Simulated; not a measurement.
# C4H6O4S at 2 levels of theory: results, times and hardware

C4H6O4S (SMILES C=CS(=O)(=O)CC(=O)O) has 15 atoms, and is taken here as neutral and with spin multiplicity 1. A run at the r²SCAN-D4/def2-SVP level (160 basis functions) needed 1.1 s, on 4 threads of an AMD EPYC 9R45 (Zen 5). Every run below took under ten seconds.

Neighbour distances include: S–O 1.43 Å, C–S 1.80 to 1.85 Å, C–O 1.20 to 1.34 Å, C–C 1.31 to 1.49 Å. Single points, computed with an electronic-structure code. Hardware for each run: 4 threads of an AMD EPYC 9R45 (Zen 5).

| Method | Basis | Energy (hartree) | Wall time | Notes |
| --- | --- | --- | --- | --- |
| r²SCAN-D4 | def2-SVP (160 functions) | −854.31326 | 1.1 s | no search from other starts |
| HF | STO-3G (55 functions) | −841.19455 | 0.16 s |  |

No ratio is drawn from the two times, since the runs differ in settings.

The r²SCAN-D4/def2-SVP run was launched with `dft run input.yaml --threads 4 --pin off --max-ram 7830MiB --events-out events.jsonl --progress --plain --runs-dir runs`.

Times are wall-clock times, each measured once on a host shared with other jobs, which makes it rough. The program was a development build of December 2026, and later builds may differ in speed. Unless noted, its times include a search for a lower state from other starts. The results hold for the settings shown, and need not be converged.
